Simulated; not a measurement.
How long does MP2 take for CH4FO3V?

CH4FO3V has 10 atoms, and is taken here with a charge of +1 and with spin multiplicity 2. A run at the MP2/def2-QZVPP level (498 basis functions) needed 80 s, on one NVIDIA H100 GPU and 2 threads of an AMD EPYC 7R13 (Zen 3). Every run below took under five minutes.

Neighbour distances include: V–F 1.74 Å, V–O 1.56 to 1.76 Å, C–O 1.40 Å, O–H 0.96 Å. Single points, computed with an electronic-structure code. Settings: unrestricted. Hardware for each run: one NVIDIA H100 GPU and 2 threads of an AMD EPYC 7R13 (Zen 3).

Method     Basis                       Energy (hartree)  Correlation energy (hartree)  Wall time  Notes
PBE-D4     def2-TZVPP (275 functions)  −1309.43390       –                             10 s
r²SCAN-D4  def2-TZVPP (275 functions)  −1309.81429       –                             13 s
B3LYP-D4   def2-TZVPP (275 functions)  −1310.00452       –                             9.0 s
PBE0-D4    def2-TZVPP (275 functions)  −1309.37296       –                             8.5 s
ωB97M-V    def2-TZVPP (275 functions)  −1309.76832       –                             17 s
B2PLYP     def2-TZVPP (275 functions)  −1309.60378       –                             11 s       10 frozen orbitals
MP2        def2-QZVPP (498 functions)  −1308.63741       −1.65333                      80 s       10 frozen orbitals

No ratio to PBE-D4/def2-TZVPP is drawn for the higher levels, because of different settings or searches for a lower state. ⟨S²⟩ of the unrestricted determinant reaches 2.11, against 0.75 for a pure spin state.

The MP2/def2-QZVPP run was launched with:
    dft run in.yaml --threads 2 --pin off --events-out ev --progress --plain --max-ram 32768MiB --backend cuda --devices 0, --max-vram 18GiB

Each time is the wall time of a single run on a shared host, where other jobs can slow it. Other jobs may have used the GPU too. The times of the program are those of a development build of December 2026. Unless noted, its times include a search for a lower state from other starts. The results hold for the settings shown, and need not be converged.
